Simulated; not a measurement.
# Cr3 at 3 levels of theory: results, times and hardware

Cr3 has 3 atoms, and is taken here with a charge of −1 and with spin multiplicity 8, which need not be its ground state. A run at the PBE0-D4/def2-TZVPD level (144 basis functions) finished in 15 s, on 4 threads of an Arm Neoverse V1. Every run below took under a minute.

Neighbour distances: Cr–Cr 2.56 to 3.13 Å. Single points, run with an electronic-structure code. Settings: def2-TZVPD (144 functions); unrestricted; no search from other starts. Hardware for each run: 4 threads of an Arm Neoverse V1.

| Method | Energy (hartree) | Wall time | Notes |
| --- | --- | --- | --- |
| PBE-D4 | −3132.71432 | 3.4 s | started from an earlier run |
| r²SCAN-D4 | −3133.33386 | 11 s | started from an earlier run |
| PBE0-D4 | −3132.76268 | 15 s |  |

No ratio to PBE-D4 is drawn for r²SCAN-D4 or PBE0-D4, because of different settings or a start from an earlier run. The highest filled level lies above zero in at least one run, where the extra charge is then held only by the finite basis. ⟨S²⟩ of the unrestricted determinant reaches 20.36, against 15.75 for a pure spin state.

The PBE0-D4 run was launched with `dft run in.yaml --threads 4 --pin off --events-out ev --progress --plain --max-ram 3916MiB`.

Each time is the wall time of a single run on a host shared with other jobs, which makes it rough. The program was a development build of December 2026, and later builds may differ in speed. Results belong to these settings; their convergence is not shown here.
